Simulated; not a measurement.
# MgZrPt2: results and run times by method

The system is a crystal of composition MgZrPt2. A relaxation of cell and atoms at the r²SCAN level (4 atoms, 12×12×12 k mesh) finished in 73 s, on 1 thread of an Intel Xeon Platinum 8488C (Sapphire Rapids). Every run below took under five minutes.

Starting cell: 4 atoms, space group Fm-3m, edges of 4.644 Å, angles of 60°, 17.71 Å³ per atom. Relaxations of cell and atoms, run with an electronic-structure code. Settings: a 12×12×12 k mesh; no spin polarisation.
- PBE (plane waves to 420 eV with PAW): 37 s on 1 thread of an Arm Neoverse V2; relaxed volume 17.62 Å³/atom, no gap
- r²SCAN (plane waves to 500 eV with PAW): 73 s on 1 thread of an Intel Xeon Platinum 8488C (Sapphire Rapids); relaxed volume 17.30 Å³/atom, no gap

No ratio is drawn from the two times, since the runs differ in hardware and settings.

The r²SCAN run was launched with `dft run input.yaml --threads 1 --pin off --max-ram 2560MiB --backend cpu --events-out ev --progress --plain --runs-dir out`.

Each time is the wall time of a single run on a host shared with other jobs, which makes it rough. The times of the program are those of a development build of December 2026. Results belong to these settings; their convergence is not shown here.
